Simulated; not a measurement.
# How long does r²SCAN take for BSiNH3F?

BSiNH3F (SMILES F[B+][N][SiH3]) has 7 atoms, and is taken here with a charge of +1 and with spin multiplicity 2. A run at the r²SCAN-D4/def2-SVP level (75 basis functions) took 1.9 s, on 1 thread of an Intel Xeon 6975P-C (Granite Rapids). Every run below took under ten seconds.

Neighbour distances: Si–N 1.69 Å, B–F 1.25 Å, B–N 1.28 Å, Si–H 1.45 to 1.51 Å. Single points, computed with an electronic-structure code. Settings: unrestricted. Each run used 1 thread of an Intel Xeon 6975P-C (Granite Rapids).
- r²SCAN-D4 (def2-SVP, 75 functions; no search from other starts): 1.9 s; energy −470.10048 hartree
- HF (STO-3G, 27 functions): 0.42 s; energy −463.32429 hartree

No ratio is drawn from the two times, since the runs differ in settings.

The r²SCAN-D4/def2-SVP run was launched with `dft run input.yaml --threads 1 --pin off --max-ram 2610MiB --events-out events.jsonl --progress --plain --runs-dir runs`.

Times are wall-clock times, each measured once on a shared host, where other jobs can slow it. The times of the program are those of a development build of December 2026. Unless noted, its times include a search for a lower state from other starts. Results belong to these settings; their convergence is not shown here.
